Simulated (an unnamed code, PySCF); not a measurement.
# Timings for C4H5N3O2: r²SCAN and more

C4H5N3O2 (SMILES COC(=O)c1cn[nH]n1) has 14 atoms, and is taken here as neutral and with spin multiplicity 1.

Neighbour distances include: C–O 1.21 to 1.42 Å, N–N 1.30 to 1.32 Å, C–N 1.32 to 1.33 Å, C–C 1.41 to 1.47 Å. Single points, computed with the unnamed code. Each run used 4 threads of an Arm Neoverse V1.

| Method | Basis | Energy (hartree) | Wall time | Notes |
| --- | --- | --- | --- | --- |
| r²SCAN-D4 | def2-SVP (151 functions) | −469.51790 | 2.2 s | no search from other starts |
| HF | STO-3G (50 functions) | −461.37906 | 0.22 s |  |

No ratio is drawn from the two times, since the runs differ in settings.

Neighbour distances include: C–O 1.21 to 1.42 Å, N–N 1.30 to 1.32 Å, C–N 1.32 to 1.33 Å, C–C 1.41 to 1.47 Å. TDDFT calculation with polarisability and fields on a grid, computed with PySCF 2.14.0 (with in-house routines). Settings: def2-SVPD (226 functions); density fitting; PBE0 (6 singlets and 2 triplets). Result: lowest singlet excitation 5.26 eV, HOMO–LUMO gap 7.11 eV.

The r²SCAN-D4/def2-SVP run was launched with `dft run input.yaml --threads 4 --pin off --max-ram 7830MiB --events-out events.jsonl --progress --plain --runs-dir runs`.

Each time is the wall time of a single run on a shared host, where other jobs can slow it. The unnamed code was a development build of December 2026, and later builds may differ in speed. Unless noted, its times include a search for a lower state from other starts. Results belong to these settings; their convergence is not shown here.
